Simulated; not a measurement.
# ZnBNH2: results and run times by method

ZnBNH2 has 5 atoms, and is taken here as neutral and with spin multiplicity 1. A run at the CCSD(T)/def2-TZVPP level (154 basis functions) took 22 s, on 2 threads of an Arm Neoverse V1. Every run below took under a minute.

Neighbour distances: Zn–B 2.02 Å, B–N 1.24 Å, Zn–H 1.54 Å, N–H 0.99 Å. Single points, run with an electronic-structure code. Settings: def2-TZVPP (154 functions). Each run used 2 threads of an Arm Neoverse V1.
- PBE-D4: 1.6 s; energy −1859.85333 hartree
- r²SCAN-D4: 3.4 s; energy −1860.16156 hartree
- B3LYP-D4: 2.4 s; energy −1860.28926 hartree
- PBE0-D4: 2.1 s; energy −1859.87408 hartree, HOMO–LUMO gap 7.05 eV
- ωB97M-V: 7.5 s; energy −1860.09791 hartree
- CCSD(T) (11 frozen orbitals): 22 s; energy −1858.92596 hartree, correlation energy −0.80432 hartree

On like hardware and at like settings, r²SCAN-D4 took about 2.2 times as long as PBE-D4, ωB97M-V about 4.8 times and CCSD(T) about 14 times.

The CCSD(T) run was launched with `dft run in.yaml --threads 2 --pin off --events-out ev --progress --plain --max-ram 4352MiB`.

Times are wall-clock times, each measured once on a shared host, where other jobs can slow it. The program was a development build of December 2026, and later builds may differ in speed. Unless noted, its times include a search for a lower state from other starts. Results belong to these settings; their convergence is not shown here.
